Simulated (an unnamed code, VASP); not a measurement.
# The cost of calculations on BSi15O31

The system is a supercell of composition BSi15O31. A run at the HSE06 level (47 atoms, 1×1×1 k mesh) needed 11 min in VASP, on one NVIDIA H100 GPU and 4 MPI ranks on an AMD EPYC 7R13 (Zen 3).

Cell: 47 atoms, edges of 10.098 Å, angles of 119.6°, 119.6° and 90.7°, 15.59 Å³ per atom. Single points with forces, stress and populations, computed with VASP 6.6.1. Settings: a 1×1×1 k mesh; spin-polarised; total moment held.
- PBE (plane waves to 520 eV with PAW (B, O, Si); also fields on a grid): 7.4 min with 1 MPI rank on an Intel Xeon; pressure −0.4 GPa, largest force 0.054 eV/Å, net moment 1.00 μB
- r²SCAN (plane waves to 580 eV with PAW (B, O, Si)): 22 min with 1 MPI rank on an Intel Xeon; pressure −4.6 GPa, largest force 0.409 eV/Å, net moment 1.00 μB
- HSE06 (plane waves to 520 eV with PAW (B, O, Si); PRECFOCK = Fast; also field gradients): 11 min on one NVIDIA H100 GPU and 4 MPI ranks on an AMD EPYC 7R13 (Zen 3); pressure −4.9 GPa, largest force 0.530 eV/Å, net moment 1.00 μB

No ratio to PBE is drawn for r²SCAN or HSE06, since the runs differ in hardware or settings. The times of r²SCAN and HSE06 include a first step with PBE, which took 7.7 min and 2.2 min. A busy host probably lengthened the run of HSE06.

The cell is the same as above. Single points with forces, computed with the unnamed code. Settings: a 1×1×1 k mesh; spin-polarised; total moment held. Each one ran with 8 threads of an Intel Xeon 6975P-C (Granite Rapids).
- PBE (plane waves to 420 eV with PAW (an earlier set); started from an earlier run): gap 1.85 eV, largest force 0.025 eV/Å, net moment 1.00 μB
- r²SCAN (plane waves to 500 eV with PAW (an earlier set)): gap 2.70 eV, largest force 0.432 eV/Å, net moment 1.00 μB
- HSE06 (plane waves to 420 eV with PAW (an earlier set); started from an earlier run; also populations, field gradients and analysis of states): gap 3.28 eV, largest force 0.526 eV/Å, net moment 1.00 μB

No ratio to PBE is drawn for r²SCAN or HSE06, since the runs differ in settings. From PBE to HSE06 the gap goes from 1.85 to 3.28 eV.

Each step of the HSE06 (VASP) run was launched with `mpirun -np 4 vasp_std > vasp.out`.

Each time is the wall time of a single run on a host shared with other jobs, which makes it rough. Other jobs may have used the GPU too. Gaps lie between the cell's highest filled and lowest empty level on the k mesh. The 1×1×1 mesh is coarse, and a denser one would cost more. The results hold for the settings shown, and need not be converged.
